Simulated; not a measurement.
# The cost of calculations on Ru3H6

Ru3H6 has 9 atoms, and is taken here as neutral and with spin multiplicity 1. A run at the CCSD(T)/def2-TZVP level (156 basis functions) needed 2.7 min, on 4 threads of an Arm Neoverse V2, building on an earlier run.

Neighbour distances: Ru–Ru 2.28 to 2.54 Å, Ru–H 1.56 to 1.76 Å. Single points, computed with an electronic-structure code. Settings: def2-TZVP (156 functions); no search from other starts; core potential; started from an earlier run. Hardware for each run: 4 threads of an Arm Neoverse V2.

| Method | Energy (hartree) | Correlation energy (hartree) | HOMO–LUMO gap (eV) | Dipole (D) | Wall time | Notes |
| --- | --- | --- | --- | --- | --- | --- |
| PBE-D4 | −288.35873 | – | 0.71 | 1.24 | 2.3 s | also forces |
| r²SCAN-D4 | −288.37067 | – | 1.08 | – | 4.0 s |  |
| HSE06-D4 | −288.16455 | – | 2.23 | – | 2.5 s |  |
| PBE0-D4 | −288.16607 | – | 3.00 | – | 3.1 s |  |
| r²SCANh-D4 | −288.27866 | – | 1.96 | – | 4.5 s |  |
| CCSD(T) | −287.20485 | −1.68778 | – | – | 2.7 min | no frozen orbitals |

No ratio to PBE-D4 is drawn for the higher levels, since the runs differ in settings. The T1 diagnostic reaches 0.078, so coupled cluster is less dependable here than usual.

The CCSD(T) run was launched with `dft run in.yaml --threads 4 --pin off --events-out ev --progress --plain --max-ram 3916MiB`.

Times are wall-clock times, each measured once on a host shared with other jobs, which makes it rough. The times of the program are those of a development build of December 2026. The results hold for the settings shown, and need not be converged.
